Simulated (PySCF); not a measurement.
# How long does PBE0 take for C5H14Si?

C5H14Si (SMILES CCCCC[SiH3]) has 20 atoms, and is taken here as neutral and with spin multiplicity 1. An NMR calculation at the PBE0/pcSseg-1 level (179 basis functions) took 20 s in PySCF, on 1 thread of an Arm Neoverse V2.

Neighbour distances: Si–C 1.90 Å, C–C 1.52 to 1.53 Å, Si–H 1.46 Å, C–H 1.09 Å. NMR calculations, run with PySCF 2.14.0 (with in-house routines). Settings: pcSseg-1 (179 functions); density fitting. Each run used 1 thread of an Arm Neoverse V2.
- BHandHLYP (continuum solvent, tetrahydrofuran): 20 s; mean C shielding 160.3 ppm, mean H shielding 30.23 ppm, HOMO–LUMO gap 11.15 eV
- PBE0 (also field gradients): 20 s; mean C shielding 160.1 ppm, mean H shielding 30.01 ppm, HOMO–LUMO gap 9.19 eV

No cost ratio is given, since the runs differ in settings.

Each time is the wall time of a single run on a host shared with other jobs, which makes it rough. The results hold for the settings shown, and need not be converged.
